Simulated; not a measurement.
# What PBE and CCSD(T) cost for CH3BN

CH3BN has 6 atoms, and is taken here with a charge of +1 and with spin multiplicity 1. A run at the CCSD(T)/def2-TZVPP level (135 basis functions) finished in 6.5 s, on 2 threads of an Arm Neoverse V1. Every run below took under ten seconds.

Neighbour distances: C–N 1.26 Å, B–N 1.28 Å, C–H 1.09 Å, B–H 1.17 Å. Single points, computed with an electronic-structure code. Settings: def2-TZVPP (135 functions). Each run used 2 threads of an Arm Neoverse V1.

| Method | Energy (hartree) | Correlation energy (hartree) | HOMO–LUMO gap (eV) | Wall time | Notes |
| --- | --- | --- | --- | --- | --- |
| PBE-D4 | −119.06690 | – | – | 1.0 s |  |
| r²SCAN-D4 | −119.15210 | – | – | 1.8 s |  |
| B3LYP-D4 | −119.24233 | – | – | 1.2 s |  |
| PBE0-D4 | −119.07691 | – | 5.51 | 1.1 s |  |
| ωB97M-V | −119.17917 | – | – | 3.6 s |  |
| CCSD(T) | −118.96307 | −0.45480 | – | 6.5 s | 3 frozen orbitals |

With matching settings and hardware, r²SCAN-D4 took about 1.8 times as long as PBE-D4, ωB97M-V about 3.6 times and CCSD(T) about 6.5 times.

The CCSD(T) run was launched with `dft run in.yaml --threads 2 --pin off --events-out ev --progress --plain --max-ram 4352MiB`.

Each time is the wall time of a single run on a host shared with other jobs, which makes it rough. The times of the program are those of a development build of December 2026. Unless noted, its times include a search for a lower state from other starts. Results belong to these settings; their convergence is not shown here.
